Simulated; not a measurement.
How long does PBE0 take for C4CoO4?

C4CoO4 has 9 atoms, and is taken here as neutral and with spin multiplicity 2. A run at the PBE0-D4/def2-TZVPD level (356 basis functions) finished in 35 s, on 4 threads of an Arm Neoverse V1, building on an earlier run. Every run below took under five minutes.

Neighbour distances: Co–C 1.81 to 1.82 Å, C–O 1.15 Å. Single points, run with an electronic-structure code. Settings: def2-TZVPD (356 functions); unrestricted; no search from other starts; started from an earlier run. Hardware for each run: 4 threads of an Arm Neoverse V1.

Method   Energy (hartree)  Wall time
PBE-D4   −1835.70952       11 s
PBE0-D4  −1835.62244       35 s

No cost ratio is given, because of a start from an earlier run.

Neighbour distances at the start: Co–C 1.76 Å, C–O 1.17 Å. Geometry optimisation, run with an electronic-structure code. Settings: def2-SVPD (206 functions); unrestricted; no search from other starts. r²SCAN-D4 took 73 s on 4 threads of an Arm Neoverse V1. Result: energy −1835.46172 hartree, dipole 0.38 D.

The PBE0-D4/def2-TZVPD run was launched with:
    dft run in.yaml --threads 4 --pin off --events-out ev --progress --plain --max-ram 4787MiB

Each time is the wall time of a single run on a host shared with other jobs, which makes it rough. The times of the program are those of a development build of December 2026. Results belong to these settings; their convergence is not shown here.
